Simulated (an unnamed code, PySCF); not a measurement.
# Timings for CH2BrFO2Si: PBE, CCSD(T) and more

CH2BrFO2Si (SMILES O=CO[SiH](F)Br) has 8 atoms, and is taken here as neutral and with spin multiplicity 1. A run at the CCSD(T)/def2-TZVPP level (242 basis functions) took 5.4 min in the unnamed code, on 4 threads of an Arm Neoverse V1.

Neighbour distances include: Si–Br 2.18 Å, Si–F 1.58 Å, Si–O 1.67 Å, C–O 1.19 to 1.34 Å. Single points, computed with the unnamed code. Each run used 4 threads of an Arm Neoverse V1.

| Method | Basis | Energy (hartree) | Correlation energy (hartree) | HOMO–LUMO gap (eV) | Dipole (D) | Wall time | Notes |
| --- | --- | --- | --- | --- | --- | --- | --- |
| PBE-D4 | def2-TZVPP (242 functions) | −3152.72741 | – | 5.27 | 1.05 | 3.0 s | also forces |
| r²SCAN-D4 | def2-TZVPP (242 functions) | −3153.38430 | – | 5.89 | 1.15 | 6.0 s | also forces |
| PBE0-D4 | def2-TZVPP (242 functions) | −3152.84032 | – | 8.07 | – | 4.2 s |  |
| ωB97M-V | def2-TZVPP (242 functions) | −3153.32080 | – | 12.70 | 1.21 | 15 s | also forces |
| ωB97X-V | def2-TZVPP (242 functions) | −3153.17698 | – | 12.92 | – | 10 s |  |
| B2PLYP | def2-TZVPP (242 functions) | −3152.87731 | – | – | – | 7.5 s | 18 frozen orbitals |
| MP2 | def2-QZVPP (447 functions) | −3151.58664 | −1.64887 | – | – | 26 s | 18 frozen orbitals |
| CCSD(T) | def2-TZVPP (242 functions) | −3151.17508 | −1.30971 | – | – | 5.4 min | 18 frozen orbitals |

On like hardware and at like settings, r²SCAN-D4/def2-TZVPP took about 2.0 times as long as PBE-D4/def2-TZVPP, and ωB97M-V/def2-TZVPP about 5.0 times. No ratio to PBE-D4/def2-TZVPP is drawn for the other higher levels, since the runs differ in settings.

Neighbour distances include: Si–Br 2.18 Å, Si–F 1.58 Å, Si–O 1.67 Å, C–O 1.19 to 1.34 Å. Single points with forces, run with PySCF 2.14.0. Hardware for each run: 1 thread of an Intel Xeon at 2.5 GHz (Skylake/Cascade Lake).

| Method | Basis | Energy (hartree) | Correlation energy (hartree) | HOMO–LUMO gap (eV) | Dipole (D) | Notes |
| --- | --- | --- | --- | --- | --- | --- |
| HF | def2-SVP (116 functions) | −3149.07396 | – | 15.88 | 1.45 |  |
| PBE0 | def2-SVP (116 functions) | −3152.05780 | – | 8.17 | 1.11 |  |
| MP2 | pcseg-1 (111 functions) | −3150.15340 | −0.88026 | – | – | 18 frozen orbitals |

The CCSD(T)/def2-TZVPP run was launched with `dft run in.yaml --threads 4 --pin off --events-out ev --progress --plain --max-ram 10444MiB`.

Each time is the wall time of a single run on a shared host, where other jobs can slow it. The times of the unnamed code are those of a development build of December 2026. Unless noted, its times include a search for a lower state from other starts. The results hold for the settings shown, and need not be converged.
